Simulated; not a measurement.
CH5AlGaN: results and run times by method

CH5AlGaN has 9 atoms, and is taken here as neutral and with spin multiplicity 1. A run at the r²SCAN-D4/def2-SVP level (103 basis functions) needed 3.3 s, on 2 threads of an Intel Xeon at 2.5 GHz (Skylake/Cascade Lake). Every run below took under ten seconds.

Neighbour distances include: Ga–Al 2.84 Å, Ga–C 2.13 Å, Al–N 1.77 Å, C–N 1.51 Å. Single points, run with an electronic-structure code. Each one ran with 2 threads of an Intel Xeon at 2.5 GHz (Skylake/Cascade Lake).

Method     Basis                     Energy (hartree)  HOMO–LUMO gap (eV)  Wall time  Notes
r²SCAN-D4  def2-SVP (103 functions)  −2262.60968       1.70                3.3 s      no search from other starts
HF         STO-3G (42 functions)     −2233.85607       –                   2.5 s

No cost ratio is given, since the runs differ in settings.

The r²SCAN-D4/def2-SVP run was launched with:
    dft run input.yaml --threads 2 --pin off --max-ram 4350MiB --events-out events.jsonl --progress --plain --runs-dir runs

Each time is the wall time of a single run on a host shared with other jobs, which makes it rough. The program was a development build of December 2026, and later builds may differ in speed. Unless noted, its times include a search for a lower state from other starts. The results hold for the settings shown, and need not be converged.
